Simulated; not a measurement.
# C4H6F2S: results and run times by method

C4H6F2S (SMILES FC1CSC(F)C1) has 13 atoms, and is taken here as neutral and with spin multiplicity 1. A run at the CCSD(T)/def2-SVP level (132 basis functions) needed 24 s, on 4 threads of an Arm Neoverse V1. Every run below took under a minute.

Neighbour distances: C–S 1.84 Å, C–F 1.38 to 1.39 Å, C–C 1.52 to 1.53 Å, C–H 1.10 Å. Single points, run with an electronic-structure code. Hardware for each run: 4 threads of an Arm Neoverse V1.

| Method | Basis | Energy (hartree) | Correlation energy (hartree) | Wall time | Notes |
| --- | --- | --- | --- | --- | --- |
| MP2 | def2-TZVPP (312 functions) | −752.86181 | −1.33730 | 7.8 s | 11 frozen orbitals |
| CCSD(T) | def2-SVP (132 functions) | −752.09215 | −1.13187 | 24 s | 11 frozen orbitals |

No ratio is drawn from the two times, since the runs differ in settings.

Another geometry was used too. Neighbour distances: C–S 1.83 Å, C–F 1.37 Å, C–C 1.51 to 1.53 Å, C–H 1.09 to 1.10 Å. Single point, computed with an electronic-structure code. Settings: def2-SVP (132 functions); no search from other starts. r²SCAN-D4 took 1.8 s on 4 threads of an Arm Neoverse V1. Result: energy −753.31165 hartree.

The CCSD(T)/def2-SVP run was launched with `dft run input.yaml --threads 4 --pin off --max-ram 7830MiB --events-out events.jsonl --progress --plain --runs-dir runs`.

Each time is the wall time of a single run on a host shared with other jobs, which makes it rough. The program was a development build of December 2026, and later builds may differ in speed. Unless noted, its times include a search for a lower state from other starts. The results hold for the settings shown, and need not be converged.
